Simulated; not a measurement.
# What PBE and MP2 cost for Zn6O5

Zn6O5 has 11 atoms, and is taken here as neutral and with spin multiplicity 1. A run at the MP2/def2-SVP level (256 basis functions) took 31 s, on 4 threads of an Arm Neoverse N1, building on an earlier run. Every run below took under a minute.

Neighbour distances: Zn–Zn 2.56 to 3.00 Å, Zn–O 1.76 to 2.02 Å. Single points, computed with an electronic-structure code. Settings: no search from other starts; started from an earlier run. Hardware for each run: 4 threads of an Arm Neoverse N1.

| Method | Basis | Energy (hartree) | Correlation energy (hartree) | HOMO–LUMO gap (eV) | Wall time | Notes |
| --- | --- | --- | --- | --- | --- | --- |
| PBE-D4 | def2-SVP (256 functions) | −11048.82981 | – | 1.99 | 11 s |  |
| r²SCAN-D4 | def2-TZVP (443 functions) | −11052.61354 | – | 2.23 | 56 s |  |
| PBE0-D4 | def2-SVP (256 functions) | −11048.94773 | – | 3.33 | 26 s |  |
| MP2 | def2-SVP (256 functions) | −11042.23372 | −2.77337 | – | 31 s | 59 frozen orbitals |

No ratio to PBE-D4/def2-SVP is drawn for r²SCAN-D4/def2-TZVP, PBE0-D4/def2-SVP or MP2/def2-SVP, because of different settings or a start from an earlier run.

The MP2/def2-SVP run was launched with `dft run in.yaml --threads 4 --pin off --events-out ev --progress --plain --max-ram 6963MiB`.

Each time is the wall time of a single run on a shared host, where other jobs can slow it. The times of the program are those of a development build of December 2026. The results hold for the settings shown, and need not be converged.
